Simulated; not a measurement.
# CH2LiS2: results and run times by method

CH2LiS2 (SMILES [S]1[LiH]2[S][CH]12) has 6 atoms, and is taken here as neutral and with spin multiplicity 2. A run at the r²SCAN-D4/def2-SVP level (69 basis functions) took 6.6 s, on 1 thread of an Arm Neoverse V1.

Neighbour distances include: C–S 1.65 Å, Li–S 2.39 to 2.40 Å, Li–C 2.47 Å, C–H 1.09 Å. Single points, computed with an electronic-structure code. Settings: unrestricted. Each run used 1 thread of an Arm Neoverse V1.

| Method | Basis | Energy (hartree) | Wall time | Notes |
| --- | --- | --- | --- | --- |
| r²SCAN-D4 | def2-SVP (69 functions) | −842.79272 | 6.6 s | no search from other starts |
| HF | STO-3G (30 functions) | −832.24808 | 0.46 s |  |

No ratio is drawn from the two times, since the runs differ in settings. ⟨S²⟩ of the unrestricted determinant reaches 1.18, against 0.75 for a pure spin state.

The r²SCAN-D4/def2-SVP run was launched with `dft run input.yaml --threads 1 --pin off --max-ram 2610MiB --events-out events.jsonl --progress --plain --runs-dir runs`.

Each time is the wall time of a single run on a host shared with other jobs, which makes it rough. The times of the program are those of a development build of December 2026. Unless noted, its times include a search for a lower state from other starts. The results hold for the settings shown, and need not be converged.
